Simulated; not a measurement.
# The cost of calculations on AlBSiH

AlBSiH (SMILES [BH]1[Al+][Si]1) has 4 atoms, and is taken here with a charge of +1 and with spin multiplicity 1. A run at the CCSD(T)/def2-TZVPP level (129 basis functions) needed 14 s, on 1 thread of an Arm Neoverse V1. Every run below took under a minute.

Neighbour distances: Al–Si 2.30 Å, B–Si 1.91 Å, Al–B 2.19 Å, B–H 1.20 Å. Single points, computed with an electronic-structure code. Hardware for each run: 1 thread of an Arm Neoverse V1.
- PBE0 (def2-TZVPD, 132 functions; also forces): 3.9 s; energy −556.72320 hartree, HOMO–LUMO gap 2.15 eV
- CCSD(T) (def2-TZVPP, 129 functions; 11 frozen orbitals): 14 s; energy −556.04481 hartree, correlation energy −0.30072 hartree

No cost ratio is given, since the runs differ in settings.

Another geometry was used too. Neighbour distances: Al–Si 2.48 Å, B–Si 1.90 Å, Al–B 2.07 Å, B–H 1.16 Å. Single point, run with an electronic-structure code. Settings: def2-SVP (55 functions); no search from other starts. r²SCAN-D4 took 1.5 s on 1 thread of an Arm Neoverse V1. Result: energy −556.69916 hartree.

The CCSD(T)/def2-TZVPP run was launched with `dft run input.yaml --threads 1 --pin off --max-ram 2610MiB --events-out events.jsonl --progress --plain --runs-dir runs`.

Times are wall-clock times, each measured once on a host shared with other jobs, which makes it rough. The times of the program are those of a development build of December 2026. Unless noted, its times include a search for a lower state from other starts. The results hold for the settings shown, and need not be converged.
